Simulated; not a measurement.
# BHO at 14 levels of theory: results, times and hardware

BHO has 3 atoms, and is taken here with a charge of +1 and with spin multiplicity 2. A run at the CCSDT(Q)/cc-pVDZ level (33 basis functions) needed 7.0 s, on 1 thread of an AMD EPYC 7R13 (Zen 3). Every run below took under five minutes.

Neighbour distances: B–O 1.20 Å, B–H 1.17 Å. Single points, run with an electronic-structure code.

| Method | Basis | Energy (hartree) | Correlation energy (hartree) | Wall time | Hardware | Notes |
| --- | --- | --- | --- | --- | --- | --- |
| LDA | cc-pVDZ (33 functions) | −99.35889 | – | 0.79 s | 1 thread, AMD EPYC 7R13 (Zen 3) | unrestricted |
| PBE | cc-pVDZ (33 functions) | −100.08692 | – | 1.3 s | 1 thread, AMD EPYC 7R13 (Zen 3) | unrestricted |
| r²SCAN | cc-pVDZ (33 functions) | −100.16000 | – | 2.4 s | 1 thread, AMD EPYC 7R13 (Zen 3) | unrestricted |
| HF | cc-pVDZ (33 functions) | −99.74967 | – | 0.24 s | 1 thread, AMD EPYC 7R13 (Zen 3) | unrestricted |
| B3LYP | cc-pVDZ (33 functions) | −100.22073 | – | 0.85 s | 1 thread, AMD EPYC 7R13 (Zen 3) | unrestricted |
| PBE0 | cc-pVDZ (33 functions) | −100.09888 | – | 0.85 s | 1 thread, AMD EPYC 7R13 (Zen 3) | unrestricted |
| ωB97M-V | cc-pVDZ (33 functions) | −100.18781 | – | 3.2 s | 1 thread, AMD EPYC 7R13 (Zen 3) | unrestricted |
| B2PLYP | cc-pVDZ (33 functions) | −100.13044 | – | 1.3 s | 1 thread, AMD EPYC 7R13 (Zen 3) | 2 frozen orbitals; unrestricted |
| MP2 | 6-31G (20 functions) | −99.80653 | −0.12164 | 0.21 s | 1 thread, Arm Neoverse V2 | 2 frozen orbitals; unrestricted; also forces |
| RPA@PBE | cc-pVDZ (33 functions) | −100.07630 | −0.34043 | 1.6 s | 1 thread, AMD EPYC 7R13 (Zen 3) | 2 frozen orbitals; unrestricted |
| CCSD(T) | cc-pVDZ (33 functions) | −99.96645 | −0.21678 | 1.4 s | 1 thread, AMD EPYC 7R13 (Zen 3) | 2 frozen orbitals; unrestricted |
| CCSD(T) | def2-TZVPP (76 functions) | −100.05623 | −0.27106 | 4.0 s | 1 × NVIDIA H100 + 1 thread, AMD EPYC 7R13 (Zen 3) | 2 frozen orbitals; unrestricted |
| CCSDT(Q) | cc-pVDZ (33 functions) | −99.96739 | −0.21772 | 7.0 s | 1 thread, AMD EPYC 7R13 (Zen 3) | 2 frozen orbitals; unrestricted |
| CCSDTQ | 6-31G (20 functions) | −99.82516 | −0.14027 | 25 s | 1 thread, Arm Neoverse V2 | 2 frozen orbitals; unrestricted |
| full CI | 6-31G (20 functions) | −99.82514 | – | 76 s | 1 thread, Arm Neoverse V2 | 2 frozen orbitals; restricted open-shell |

No ratio to PBE/cc-pVDZ is drawn for the higher levels, because of different hardware or settings or searches for a lower state. CCSDT(Q)/cc-pVDZ lies 0.94 millihartree below CCSD(T)/cc-pVDZ.

Another geometry was used too. Neighbour distances: B–O 1.34 Å, B–H 1.22 Å. Single points, run with an electronic-structure code.

| Method | Basis | Energy (hartree) | Wall time | Hardware | Notes |
| --- | --- | --- | --- | --- | --- |
| PBE | cc-pVDZ (33 functions) | −100.06999 | 0.91 s | 1 thread, AMD EPYC 7R13 (Zen 3) | unrestricted |
| full CI | 6-31G (20 functions) | −99.80972 | 4.8 s | 1 × NVIDIA H100 + 2 threads, AMD EPYC 7R13 (Zen 3) | 2 frozen orbitals; restricted open-shell |

No ratio is drawn from the two times, since the runs differ in hardware and settings. A busy host probably lengthened the run of full CI/6-31G.

The CCSDT(Q)/cc-pVDZ run was launched with `dft run in.yaml --threads 1 --pin off --events-out ev --progress --plain --max-ram 4096MiB --backend cpu`.

Each time is the wall time of a single run on a shared host, where other jobs can slow it. Other jobs may have used the GPU too. The program was a development build of December 2026, and later builds may differ in speed. Unless noted, its times include a search for a lower state from other starts. Results belong to these settings; their convergence is not shown here.
